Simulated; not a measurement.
What PBE and MP2 cost for H4O2

H4O2 (SMILES O.O) has 6 atoms, and is taken here as neutral and with spin multiplicity 1. A geometry optimisation at the MP2/def2-TZVPP level (118 basis functions) took 6.2 s, on 2 threads of an Intel Xeon 6975P-C (Granite Rapids).

Neighbour distances at the start: O–H 0.96 to 0.97 Å. No bond of normal length joins H2O and H2O, which come within 1.92 Å. Geometry optimisations, run with an electronic-structure code.

Method     Basis                       Energy (hartree)  Correlation energy (hartree)  Dipole (D)  Wall time  Hardware                                                 Notes
PBE-D4     def2-TZVPP (118 functions)  −152.77087        –                             2.43        1.9 s      2 threads, AMD EPYC 9R45 (Zen 5)
r²SCAN-D4  def2-TZVPP (118 functions)  −152.85574        –                             2.29        3.0 s      2 threads, AMD EPYC 9R45 (Zen 5)
B3LYP-D4   def2-TZVPP (118 functions)  −152.94321        –                             2.63        2.2 s      2 threads, AMD EPYC 9R45 (Zen 5)
B2PLYP     def2-TZVPP (118 functions)  −152.83517        –                             –           7.9 s      2 threads, AMD EPYC 9R45 (Zen 5)                         2 frozen orbitals
MP2        def2-TZVPP (118 functions)  −152.65563        −0.52482                      –           6.2 s      2 threads, Intel Xeon 6975P-C (Granite Rapids)           2 frozen orbitals
CCSD(T)    cc-pV(T+d)Z                 −152.67385        −0.55321                      –           3.8 min    4 threads, Intel Xeon at 2.5 GHz (Skylake/Cascade Lake)  2 frozen orbitals

No ratio to PBE-D4/def2-TZVPP is drawn for the higher levels, because of different hardware or settings or possibly different numbers of steps.

The MP2/def2-TZVPP run was launched with:
    dft run input.yaml --threads 2 --pin off --max-ram 5120MiB --backend cpu --events-out ev --progress --plain --runs-dir out

Times are wall-clock times, each measured once on a host shared with other jobs, which makes it rough. The program was a development build of December 2026, and later builds may differ in speed. Unless noted, its times include a search for a lower state from other starts. Results belong to these settings; their convergence is not shown here.
